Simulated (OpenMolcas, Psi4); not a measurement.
# The cost of calculations on GaH2O2F

GaH2O2F (SMILES [OH][Ga]([OH])[F]) has 6 atoms, and is taken here as neutral and with spin multiplicity 3, which need not be its ground state. A run at the CCSD(T)/6-31G* level (78 basis functions) took 2.2 min in Psi4, on 1 thread of an AMD EPYC 7R43 (Zen 3).

Neighbour distances: Ga–F 1.74 Å, Ga–O 1.76 to 1.77 Å, O–H 0.96 Å. Single points, computed with Psi4 1.11. Settings: 6-31G* (78 functions); unrestricted.

| Method | Energy (hartree) | Correlation energy (hartree) | Dipole (D) | Wall time | Hardware | Notes |
| --- | --- | --- | --- | --- | --- | --- |
| PBE | −2175.40693 | – | 2.54 | 4.0 min | 1 thread, AMD EPYC 7R43 (Zen 3) | also forces |
| r²SCAN | −2175.80985 | – | 2.96 | 1.8 min | 1 thread, AMD EPYC 7R43 (Zen 3) | also forces |
| HF | −2173.11972 | – | 3.23 | 8.4 s | 1 thread, Intel Xeon Platinum 8375C (Ice Lake) | also forces |
| B3LYP | −2175.98112 | – | 3.01 | 36 s | 1 thread, Intel Xeon Platinum 8375C (Ice Lake) | also forces |
| HSE06 | −2175.44378 | – | 3.03 | 56 s | 1 thread, Intel Xeon Platinum 8375C (Ice Lake) |  |
| ωB97M-V | −2175.74277 | – | 2.99 | 2.4 min | 1 thread, Intel Xeon 6975P-C (Granite Rapids) |  |
| DSD-PBEP86 | −2174.67589 | – | – | 15 s | 1 thread, Intel Xeon 6975P-C (Granite Rapids) | 12 frozen orbitals; density fitting for correlation |
| MP2 | −2173.90176 | −0.78204 | – | 7.2 s | 1 thread, Intel Xeon Platinum 8375C (Ice Lake) | 12 frozen orbitals |
| MP3 | −2173.87129 | −0.75158 | – | 7.5 s | 1 thread, Intel Xeon 6975P-C (Granite Rapids) | 12 frozen orbitals |
| CCSD | −2173.89925 | −0.77954 | – | 1.8 min | 1 thread, Intel Xeon Platinum 8375C (Ice Lake) | 12 frozen orbitals |
| CCSD(T) | −2173.92167 | −0.80196 | – | 2.2 min | 1 thread, AMD EPYC 7R43 (Zen 3) | 12 frozen orbitals |

At the same numerical settings on the same kind of machine, CCSD took about 15 times as long as MP2. No ratio to MP2 is drawn for MP3 or CCSD(T), since the runs differ in hardware. MP2 gives 98 % of the correlation energy of CCSD(T).

The geometry is the same as above. Single points, computed with OpenMolcas 26.06. Settings: 6-31G* (78 functions). Hardware for each run: 1 thread of an Arm Neoverse V2.

| Method | Energy (hartree) | Dipole (D) | Notes |
| --- | --- | --- | --- |
| PBE | −2175.39023 | 5.22 | unrestricted |
| r²SCAN | −2175.80992 | 2.96 | unrestricted |
| HF | −2173.16388 | 5.30 | unrestricted |
| PBE0 | −2175.42158 | 3.02 | unrestricted |
| CCSD(T) | −2173.91871 | – | 12 frozen orbitals; restricted open-shell |

The CCSD(T) (Psi4) run was launched with `psi4 -n 1 fgah2o2.in fgah2o2.out`.

Times are wall-clock times, each measured once on a host shared with other jobs, which makes it rough. The results hold for the settings shown, and need not be converged.
